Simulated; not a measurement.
# The cost of calculations on CH7ClOSSi2

CH7ClOSSi2 (SMILES CO[SiH2]S[SiH2]Cl) has 13 atoms, and is taken here as neutral and with spin multiplicity 1. A run at the CCSD(T)/def2-TZVPP level (328 basis functions) needed 7.5 s, on one NVIDIA H100 GPU and 2 threads of an AMD EPYC 7R13 (Zen 3).

Neighbour distances include: Si–Cl 2.06 Å, Si–S 2.11 to 2.15 Å, Si–O 1.63 Å, C–O 1.41 Å. Single points, run with an electronic-structure code. Hardware for each run: one NVIDIA H100 GPU and 2 threads of an AMD EPYC 7R13 (Zen 3).

| Method | Basis | Energy (hartree) | Correlation energy (hartree) | HOMO–LUMO gap (eV) | Dipole (D) | Wall time | Notes |
| --- | --- | --- | --- | --- | --- | --- | --- |
| PBE-D4 | def2-TZVPP (328 functions) | −1554.36153 | – | 5.32 | 1.24 | 10 s | also forces |
| r²SCAN-D4 | def2-TZVPP (328 functions) | −1554.98560 | – | 5.94 | 1.30 | 3.8 s | also forces |
| B3LYP-D4 | def2-TZVPP (328 functions) | −1555.25269 | – | 7.00 | 1.26 | 4.5 s | also forces |
| PBE0-D4 | def2-TZVPP (328 functions) | −1554.49888 | – | 7.41 | – | 3.4 s |  |
| ωB97X-V | def2-TZVPP (328 functions) | −1554.89935 | – | 11.80 | – | 5.5 s |  |
| B2PLYP | def2-TZVPP (328 functions) | −1554.56590 | – | – | – | 4.4 s | 22 frozen orbitals |
| MP2 | def2-QZVPP (604 functions) | −1553.10004 | −1.10565 | – | – | 6.0 s | 22 frozen orbitals |
| CCSD(T) | def2-TZVPP (328 functions) | −1553.08229 | −1.13579 | – | – | 7.5 s | 22 frozen orbitals |

No ratio to PBE-D4/def2-TZVPP is drawn for the higher levels, because of different settings or a GPU on a shared host. A busy host probably lengthened the run of PBE-D4/def2-TZVPP.

The CCSD(T)/def2-TZVPP run was launched with `dft run in.yaml --threads 2 --pin off --events-out ev --progress --plain --max-ram 22528MiB --backend cuda --devices 0, --max-vram 18GiB`.

Times are wall-clock times, each measured once on a shared host, where other jobs can slow it. Other jobs may have used the GPU too. The times of the program are those of a development build of December 2026. Unless noted, its times include a search for a lower state from other starts. The results hold for the settings shown, and need not be converged.
